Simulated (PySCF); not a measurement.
# The cost of calculations on C4H5O

C4H5O (SMILES [CH]=CC(C)=O) has 10 atoms, and is taken here as neutral and with spin multiplicity 2. A run at the B3LYP-D3(BJ)/def2-TZVP level (185 basis functions) took 23 s in PySCF, on 1 thread of an Arm Neoverse N1.

Neighbour distances: C–O 1.21 Å, C–C 1.32 to 1.51 Å, C–H 1.09 to 1.10 Å. Single points, computed with PySCF 2.14.0 (with in-house routines). Settings: def2-TZVP (185 functions); unrestricted; density fitting. Each one ran with 1 thread of an Arm Neoverse N1.

| Method | Energy (hartree) | Dipole (D) | Wall time |
| --- | --- | --- | --- |
| OPBE | −230.52662 | 3.20 | 30 s |
| B3LYP-D3(BJ) | −230.65255 | 3.42 | 23 s |
| LC-ωPBE | −230.47464 | 3.47 | 39 s |
| PBE0-D3(BJ) | −230.36733 | 3.41 | 21 s |

On like hardware and at like settings, PBE0-D3(BJ) took about 0.71 times as long as OPBE. A ratio under one can come from fewer iterations or a quieter host.

Each time is the wall time of a single run on a host shared with other jobs, which makes it rough. The results hold for the settings shown, and need not be converged.
